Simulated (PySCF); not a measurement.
# The cost of calculations on C5H6F2OSi

C5H6F2OSi (SMILES FC(F)OC1=CC=C[SiH2]1) has 15 atoms, and is taken here as neutral and with spin multiplicity 1. An NMR calculation at the PBE0/pcSseg-1 level (190 basis functions) finished in 30 s in PySCF, on 1 thread of an Arm Neoverse V2. Every run below took under a minute.

Neighbour distances include: Si–C 1.88 to 1.91 Å, C–F 1.34 to 1.36 Å, C–O 1.35 to 1.38 Å, C–C 1.34 to 1.46 Å. NMR calculations with field gradients, computed with PySCF 2.14.0 (with in-house routines). Settings: density fitting.

| Method | Basis | Mean C shielding (ppm) | Mean H shielding (ppm) | HOMO–LUMO gap (eV) | Wall time | Hardware | Notes |
| --- | --- | --- | --- | --- | --- | --- | --- |
| LC-ωPBE | pcSseg-0 (97 functions) | 51.9 | 27.16 | 9.96 | 21 s | 1 thread, Arm Neoverse V1 |  |
| PBE0 | pcSseg-1 (190 functions) | 47.3 | 25.89 | 5.00 | 30 s | 1 thread, Arm Neoverse V2 | also fields on a grid |

No ratio is drawn from the two times, since the runs differ in hardware and settings.

Times are wall-clock times, each measured once on a shared host, where other jobs can slow it. Results belong to these settings; their convergence is not shown here.
